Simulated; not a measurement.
# Timings for Cd2Se: PBE, CCSD(T) and more

Cd2Se has 3 atoms, and is taken here with a charge of +1 and with spin multiplicity 2. A run at the CCSD(T)/def2-SVP level (94 basis functions) finished in 19 s, on 4 threads of an Arm Neoverse V2, building on an earlier run. Every run below took under a minute.

Neighbour distances: Cd–Se 2.51 Å. Single points, computed with an electronic-structure code. Settings: unrestricted; no search from other starts; core potential; started from an earlier run. Each one ran with 4 threads of an Arm Neoverse V2.

| Method | Basis | Energy (hartree) | Correlation energy (hartree) | Wall time | Notes |
| --- | --- | --- | --- | --- | --- |
| PBE-D4 | def2-TZVP (128 functions) | −2736.51370 | – | 1.9 s |  |
| r²SCAN-D4 | def2-TZVP (128 functions) | −2736.95643 | – | 4.6 s |  |
| BHLYP-D4 | def2-TZVP (128 functions) | −2736.67055 | – | 3.8 s |  |
| HSE06-D4 | def2-TZVP (128 functions) | −2736.56567 | – | 3.0 s |  |
| r²SCANh-D4 | def2-TZVP (128 functions) | −2736.92216 | – | 6.5 s |  |
| MP2 | def2-TZVP (128 functions) | −2734.60006 | −1.22084 | 3.6 s | 9 frozen orbitals |
| RPA@PBE | def2-TZVP (128 functions) | −2734.96998 | −1.65429 | 3.7 s | 9 frozen orbitals |
| CCSD(T) | def2-SVP (94 functions) | −2733.93365 | −0.92772 | 19 s | 9 frozen orbitals |

No ratio to PBE-D4/def2-TZVP is drawn for the higher levels, because of different settings or a start from an earlier run.

The CCSD(T)/def2-SVP run was launched with `dft run in.yaml --threads 4 --pin off --events-out ev --progress --plain --max-ram 3916MiB`.

Each time is the wall time of a single run on a shared host, where other jobs can slow it. The program was a development build of December 2026, and later builds may differ in speed. Results belong to these settings; their convergence is not shown here.
